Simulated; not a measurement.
How long does r²SCAN take for TlBSb2?

The system is a crystal of composition TlBSb2. A relaxation of cell and atoms at the r²SCAN level (4 atoms, 10×10×8 k mesh) took 2.4 min, on 1 thread of a virtual AMD Turin (Zen 5). Every run below took under five minutes.

Starting cell: 4 atoms, space group P-4m2, edges of 4.081, 4.081 and 6.397 Å, angles of 90°, 26.63 Å³ per atom. Relaxation of cell and atoms, run with an electronic-structure code. Settings: plane waves to 500 eV with PAW; a 10×10×8 k mesh; no spin polarisation. r²SCAN took 2.4 min on 1 thread of a virtual AMD Turin (Zen 5). Result: relaxed volume 26.55 Å³/atom, no gap.

Starting cell: 4 atoms, space group P-4m2, edges of 4.287, 4.287 and 6.061 Å, angles of 90°, 27.84 Å³ per atom. Relaxation of cell and atoms, computed with an electronic-structure code. Settings: plane waves to 420 eV with PAW; a 6×6×4 k mesh; no spin polarisation. PBEsol took 71 s on 1 thread of an Intel Xeon 6975P-C (Granite Rapids). Result: relaxed volume 26.18 Å³/atom, no gap.

The r²SCAN run was launched with:
    dft run input.yaml --threads 1 --pin off --max-ram 2560MiB --backend cpu --events-out ev --progress --plain --runs-dir out

Times are wall-clock times, each measured once on a host shared with other jobs, which makes it rough. The times of the program are those of a development build of December 2026. Results belong to these settings; their convergence is not shown here.
